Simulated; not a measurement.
What PBE and CCSD(T) cost for Cu3N3H6

Cu3N3H6 has 12 atoms, and is taken here as neutral and with spin multiplicity 1. A run at the CCSD(T)/def2-SVP level (165 basis functions) needed 70 s, on 4 threads of an Arm Neoverse V1, building on an earlier run.

Neighbour distances: Cu–Cu 2.55 Å, Cu–N 1.92 Å, N–H 1.02 Å. Single points, computed with an electronic-structure code. Settings: no search from other starts. Hardware for each run: 4 threads of an Arm Neoverse V1.

Method     Basis                      Energy (hartree)  Correlation energy (hartree)  HOMO–LUMO gap (eV)  Wall time  Notes
PBE-D4     def2-TZVP (264 functions)  −5088.79103       –                             2.94                7.0 s      started from an earlier run; also forces
revPBE-D4  def2-TZVP (264 functions)  −5089.37961       –                             2.92                6.0 s      started from an earlier run
r²SCAN-D4  def2-TZVP (264 functions)  −5089.57977       –                             3.29                11 s       started from an earlier run
HF         6-31G (120 functions)      −5082.83553       –                             10.23               1.9 s
B3LYP-D4   6-31G (120 functions)      −5088.83834       –                             4.04                3.9 s
PBE0-D4    def2-TZVP (264 functions)  −5088.76851       –                             5.06                12 s       started from an earlier run
ωB97X-V    def2-TZVP (264 functions)  −5089.14929       –                             9.12                25 s       started from an earlier run
B2PLYP     def2-TZVP (264 functions)  −5088.65674       –                             –                   17 s       30 frozen orbitals; started from an earlier run
MP2        def2-TZVP (264 functions)  −5085.85850       −2.05344                      –                   11 s       30 frozen orbitals; started from an earlier run
RPA@PBE    def2-TZVP (264 functions)  −5086.33180       −2.69997                      –                   15 s       30 frozen orbitals; started from an earlier run
CCSD(T)    def2-SVP (165 functions)   −5084.45013       −1.51810                      –                   70 s       30 frozen orbitals; started from an earlier run

On like hardware and at like settings, B3LYP-D4/6-31G took about 2.1 times as long as HF/6-31G. No ratio to HF/6-31G is drawn for the other higher levels, since the runs differ in settings.

The CCSD(T)/def2-SVP run was launched with:
    dft run in.yaml --threads 4 --pin off --events-out ev --progress --plain --max-ram 4787MiB

Times are wall-clock times, each measured once on a host shared with other jobs, which makes it rough. The times of the program are those of a development build of December 2026. Results belong to these settings; their convergence is not shown here.
